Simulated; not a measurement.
# C3H3Cl: results and run times by method

C3H3Cl has 7 atoms, and is taken here with a charge of +1 and with spin multiplicity 2. A run at the CCSD(T)/def2-TZVPP level (177 basis functions) needed 1.7 min, on 2 threads of an Intel Xeon Platinum 8581C (Emerald Rapids). Every run below took under five minutes.

Neighbour distances: C–Cl 1.79 Å, C–C 1.20 to 1.44 Å, C–H 1.06 to 1.09 Å. Single points, run with an electronic-structure code. Settings: unrestricted. Hardware for each run: 2 threads of an Intel Xeon Platinum 8581C (Emerald Rapids).

| Method | Basis | Energy (hartree) | Correlation energy (hartree) | Wall time | Notes |
| --- | --- | --- | --- | --- | --- |
| PBE-D4 | def2-TZVPP (177 functions) | −575.59550 | – | 4.8 s |  |
| r²SCAN-D4 | def2-TZVPP (177 functions) | −575.82634 | – | 12 s |  |
| B3LYP-D4 | def2-TZVPP (177 functions) | −575.94987 | – | 9.0 s |  |
| PBE0-D4 | def2-TZVPP (177 functions) | −575.62800 | – | 7.5 s |  |
| ωB97M-V | def2-TZVPP (177 functions) | −575.84114 | – | 19 s |  |
| B2PLYP | def2-TZVPP (177 functions) | −575.67854 | – | 15 s | 8 frozen orbitals |
| MP2 | def2-QZVPP (331 functions) | −575.14777 | −0.64319 | 1.9 min | 8 frozen orbitals |
| CCSD(T) | def2-TZVPP (177 functions) | −575.15913 | −0.67240 | 1.7 min | 8 frozen orbitals |

No ratio to PBE-D4/def2-TZVPP is drawn for the higher levels, because of different settings or searches for a lower state.

The CCSD(T)/def2-TZVPP run was launched with `dft run in.yaml --threads 2 --pin off --events-out ev --progress --plain --max-ram 4352MiB`.

Times are wall-clock times, each measured once on a host shared with other jobs, which makes it rough. The program was a development build of December 2026, and later builds may differ in speed. Unless noted, its times include a search for a lower state from other starts. Results belong to these settings; their convergence is not shown here.
